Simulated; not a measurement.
# Si7H2 at 9 levels of theory: results, times and hardware

Si7H2 has 9 atoms, and is taken here as neutral and with spin multiplicity 1. A run at the CCSD(T)/def2-TZVP level (271 basis functions) took 7.8 min, on 4 threads of an Arm Neoverse V1, building on an earlier run.

Neighbour distances: Si–Si 2.30 to 2.63 Å, Si–H 1.50 Å. Single points, run with an electronic-structure code. Settings: no search from other starts. Each run used 4 threads of an Arm Neoverse V1.

| Method | Basis | Energy (hartree) | Correlation energy (hartree) | HOMO–LUMO gap (eV) | Dipole (D) | Wall time | Notes |
| --- | --- | --- | --- | --- | --- | --- | --- |
| PBE-D4 | def2-TZVP (271 functions) | −2026.68274 | – | 1.43 | – | 4.7 s | started from an earlier run |
| r²SCAN-D4 | def2-TZVP (271 functions) | −2027.48791 | – | 1.58 | 0.16 | 13 s | started from an earlier run; also forces |
| HF | 6-31G (95 functions) | −2023.15343 | – | 6.75 | – | 0.90 s |  |
| LC-ωPBE | def2-TZVP (271 functions) | −2026.92234 | – | 6.56 | – | 7.0 s | started from an earlier run |
| PBE0-D4 | def2-TZVP (271 functions) | −2026.84244 | – | 2.80 | – | 12 s | started from an earlier run |
| ωB97M-V | def2-TZVP (271 functions) | −2027.50872 | – | 6.17 | – | 23 s | started from an earlier run |
| PBE-QIDH | def2-TZVP (271 functions) | −2026.20203 | – | – | – | 15 s | 35 frozen orbitals; started from an earlier run |
| RPA@PBE | def2-TZVP (271 functions) | −2024.85278 | −1.36305 | – | – | 9.5 s | 35 frozen orbitals; started from an earlier run |
| CCSD(T) | def2-TZVP (271 functions) | −2024.50007 | −0.92023 | – | – | 7.8 min | 35 frozen orbitals; started from an earlier run |

No ratio to PBE-D4/def2-TZVP is drawn for the higher levels, because of different settings or a start from an earlier run.

The CCSD(T)/def2-TZVP run was launched with `dft run in.yaml --threads 4 --pin off --events-out ev --progress --plain --max-ram 4787MiB`.

Times are wall-clock times, each measured once on a shared host, where other jobs can slow it. The times of the program are those of a development build of December 2026. Results belong to these settings; their convergence is not shown here.
